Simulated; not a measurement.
# What PBE and CCSD(T) cost for C4H10Si

C4H10Si (SMILES C=CCC[SiH3]) has 15 atoms, and is taken here as neutral and with spin multiplicity 1. A run at the CCSD(T)/def2-TZVPP level (306 basis functions) finished in 14 min, on 4 threads of an Arm Neoverse V2.

Neighbour distances: Si–C 1.88 Å, C–C 1.33 to 1.53 Å, Si–H 1.49 Å, C–H 1.08 to 1.10 Å. Single points, run with an electronic-structure code. Each run used 4 threads of an Arm Neoverse V2.

| Method | Basis | Energy (hartree) | Correlation energy (hartree) | HOMO–LUMO gap (eV) | Dipole (D) | Wall time | Notes |
| --- | --- | --- | --- | --- | --- | --- | --- |
| PBE-D4 | def2-TZVPP (306 functions) | −447.60210 | – | 5.51 | 1.02 | 3.0 s | also forces |
| r²SCAN-D4 | def2-TZVPP (306 functions) | −447.84640 | – | 5.96 | 1.02 | 6.0 s | also forces |
| B3LYP-D4 | def2-TZVPP (306 functions) | −448.02640 | – | 7.17 | 0.97 | 6.0 s | also forces |
| PBE0-D4 | def2-TZVPP (306 functions) | −447.66003 | – | 7.63 | – | 3.6 s |  |
| ωB97X-V | def2-TZVPP (306 functions) | −447.88447 | – | 12.12 | – | 9.5 s |  |
| B2PLYP | def2-TZVPP (306 functions) | −447.69794 | – | – | – | 7.0 s | 9 frozen orbitals |
| MP2 | def2-QZVPP (598 functions) | −447.14507 | −0.85827 | – | – | 36 s | 9 frozen orbitals |
| CCSD(T) | def2-TZVPP (306 functions) | −447.17479 | −0.90428 | – | – | 14 min | 9 frozen orbitals |

At the same numerical settings on the same kind of machine, r²SCAN-D4/def2-TZVPP took about 2.0 times as long as PBE-D4/def2-TZVPP, and B3LYP-D4/def2-TZVPP about 2.0 times. No ratio to PBE-D4/def2-TZVPP is drawn for the other higher levels, since the runs differ in settings.

The CCSD(T)/def2-TZVPP run was launched with `dft run in.yaml --threads 4 --pin off --events-out ev --progress --plain --max-ram 10444MiB`.

Times are wall-clock times, each measured once on a shared host, where other jobs can slow it. The times of the program are those of a development build of December 2026. Unless noted, its times include a search for a lower state from other starts. Results belong to these settings; their convergence is not shown here.
